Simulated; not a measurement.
# What PBE and CCSD(T) cost for CrO2

CrO2 has 3 atoms, and is taken here as neutral and with spin multiplicity 5, which need not be its ground state. A run at the CCSD(T)/def2-TZVPP level (126 basis functions) finished in 17 s, on 4 threads of an Arm Neoverse V1, building on an earlier run. Every run below took under a minute.

Neighbour distances: Cr–O 1.65 Å. Single points, computed with an electronic-structure code. Settings: unrestricted; no search from other starts. Each one ran with 4 threads of an Arm Neoverse V1.

| Method | Basis | Energy (hartree) | Correlation energy (hartree) | Wall time | Notes |
| --- | --- | --- | --- | --- | --- |
| PBE-D4 | def2-TZVP (107 functions) | −1194.56515 | – | 1.7 s | started from an earlier run |
| revPBE-D4 | def2-TZVP (107 functions) | −1194.80441 | – | 1.2 s | started from an earlier run |
| r²SCAN-D4 | def2-TZVP (107 functions) | −1194.83266 | – | 2.8 s | started from an earlier run |
| HF | 6-31G (45 functions) | −1192.75935 | – | 1.3 s |  |
| HSE06-D4 | def2-TZVP (107 functions) | −1194.51068 | – | 3.5 s | started from an earlier run |
| LC-ωPBE | def2-TZVP (107 functions) | −1194.60073 | – | 5.5 s | started from an earlier run |
| ωB97M-V | def2-TZVP (107 functions) | −1194.76979 | – | 18 s | started from an earlier run |
| MP2 | def2-TZVP (107 functions) | −1193.75886 | −0.78760 | 3.9 s | 7 frozen orbitals; started from an earlier run |
| RPA@PBE | def2-TZVP (107 functions) | −1194.22832 | −1.41714 | 1.8 s | 7 frozen orbitals; started from an earlier run |
| CCSD(T) | def2-TZVPP (126 functions) | −1193.96770 | −0.99152 | 17 s | 7 frozen orbitals; started from an earlier run |

No ratio to PBE-D4/def2-TZVP is drawn for the higher levels, because of different settings or a start from an earlier run. ⟨S²⟩ of the unrestricted determinant reaches 6.67, against 6.00 for a pure spin state. The T1 diagnostic reaches 0.080, so coupled cluster is less dependable here than usual.

The CCSD(T)/def2-TZVPP run was launched with `dft run in.yaml --threads 4 --pin off --events-out ev --progress --plain --max-ram 3916MiB`.

Times are wall-clock times, each measured once on a shared host, where other jobs can slow it. The program was a development build of December 2026, and later builds may differ in speed. The results hold for the settings shown, and need not be converged.
